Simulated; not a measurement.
Timings for Al2Cl4F2: LDA, CCSD(T) and more

Al2Cl4F2 has 8 atoms, and is taken here as neutral and with spin multiplicity 1. A run at the CCSD(T)/def2-SVP level (136 basis functions) needed 9.5 s, on 4 threads of an Intel Xeon Platinum 8259CL (Cascade Lake). Every run below took under a minute.

Neighbour distances: Al–Cl 2.07 Å, Al–Al 2.76 Å, Al–F 1.81 Å. Single points, run with an electronic-structure code. Each one ran with 4 threads of an Intel Xeon Platinum 8259CL (Cascade Lake).

Method      Basis                       Energy (hartree)  Correlation energy (hartree)  HOMO–LUMO gap (eV)  Wall time  Notes
LDA         def2-TZVPP (314 functions)  −2516.72085       –                             6.17                2.2 s
revPBE-D4   def2-TZVPP (314 functions)  −2525.50699       –                             6.49                3.2 s
B97M-V      def2-TZVPP (314 functions)  −2525.36261       –                             7.16                12 s
r²SCAN-D4   def2-TZVPP (314 functions)  −2525.78148       –                             7.27                7.5 s      also forces
HSE06-D4    def2-TZVPP (314 functions)  −2524.95527       –                             7.94                8.5 s
PBE0-D4     def2-TZVPP (314 functions)  −2525.00628       –                             8.71                8.0 s
r²SCAN0-D4  def2-TZVPP (314 functions)  −2525.73550       –                             9.26                11 s
B2PLYP      def2-TZVPP (314 functions)  −2525.17695       –                             –                   10 s       32 frozen orbitals
MP2         def2-TZVPP (314 functions)  −2522.79457       −1.39087                      –                   8.0 s      32 frozen orbitals
RPA@PBE     def2-TZVPP (314 functions)  −2523.49656       −2.18825                      –                   7.5 s      32 frozen orbitals
CCSD(T)     def2-SVP (136 functions)    −2521.43827       −1.08331                      –                   9.5 s      32 frozen orbitals

At the same numerical settings on the same kind of machine, B2PLYP/def2-TZVPP took about 4.6 times as long as LDA/def2-TZVPP, MP2/def2-TZVPP about 3.7 times and RPA@PBE/def2-TZVPP about 3.5 times. No ratio to LDA/def2-TZVPP is drawn for r²SCAN-D4/def2-TZVPP or CCSD(T)/def2-SVP, since the runs differ in settings.

The CCSD(T)/def2-SVP run was launched with:
    dft run in.yaml --threads 4 --pin off --events-out ev --progress --plain --max-ram 11315MiB

Times are wall-clock times, each measured once on a host shared with other jobs, which makes it rough. The times of the program are those of a development build of December 2026. Unless noted, its times include a search for a lower state from other starts. The results hold for the settings shown, and need not be converged.
